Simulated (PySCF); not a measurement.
# CH3NRb at 7 levels of theory: results, times and hardware

CH3NRb has 6 atoms, and is taken here with a charge of +1 and with spin multiplicity 1. A run at the HSE06/def2-TZVP level (113 basis functions) finished in 4.8 s in PySCF, on 1 thread of an Arm Neoverse V1.

Neighbour distances: Rb–N 2.90 Å, C–N 1.27 Å, N–H 1.03 Å, C–H 1.10 Å. Single points, computed with PySCF 2.14.0 (with in-house routines). Settings: def2-TZVP (113 functions); density fitting; core potential. Each one ran with 1 thread of an Arm Neoverse V1.

| Method | Energy (hartree) | HOMO–LUMO gap (eV) | Wall time |
| --- | --- | --- | --- |
| BP86-D3(BJ) | −118.66364 | 5.07 | 3.6 s |
| PBE-D3(BJ) | −118.50214 | 5.04 | 3.8 s |
| TPSS-D3(BJ) | −118.64626 | 5.43 | 6.5 s |
| HF | −117.75981 | 13.07 | 0.61 s |
| HSE06 | −118.51403 | 6.93 | 4.8 s |
| LC-ωPBE | −118.58772 | 11.97 | 4.1 s |
| PBE0-D3(BJ) | −118.50902 | 7.73 | 2.3 s |

With matching settings and hardware, HSE06 took about 1.3 times as long as PBE-D3(BJ). No ratio to PBE-D3(BJ) is drawn for TPSS-D3(BJ) or PBE0-D3(BJ), because of different settings or a very short run.

Each time is the wall time of a single run on a shared host, where other jobs can slow it. The results hold for the settings shown, and need not be converged.
